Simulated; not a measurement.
# The cost of calculations on Rb2MoN2

The system is a crystal of composition Rb2MoN2. A run at the r²SCAN level (5 atoms, 12×12×4 k mesh) took 56 s, on 1 thread of an Arm Neoverse V2. Every run below took under five minutes.

Cell: 5 atoms, space group P3m1, edges of 3.542, 3.542 and 11.036 Å, angles of 90°, 90° and 120°, 23.99 Å³ per atom. Single points with forces and stress, computed with an electronic-structure code. Settings: a 12×12×4 k mesh; no spin polarisation. Hardware for each run: 1 thread of an Arm Neoverse V2.

| Method | Basis | Gap (eV) | Pressure (GPa) | Largest force (eV/Å) | Wall time | Notes |
| --- | --- | --- | --- | --- | --- | --- |
| PBE | PAW, 420 eV | none | 0.0 | 0.000 | 2.1 min | also bands on a path, DOS, Bader charges and populations |
| r²SCAN | PAW, 500 eV | 0.06 | −1.5 | 0.671 | 56 s |  |

No cost ratio is given, since the runs differ in settings.

The r²SCAN run was launched with `dft run input.yaml --threads 1 --pin off --max-ram 2560MiB --backend cpu --events-out ev --progress --plain --runs-dir out`.

Times are wall-clock times, each measured once on a shared host, where other jobs can slow it. The program was a development build of December 2026, and later builds may differ in speed. Gaps are read on the k mesh, which can miss the band edges. Results belong to these settings; their convergence is not shown here.
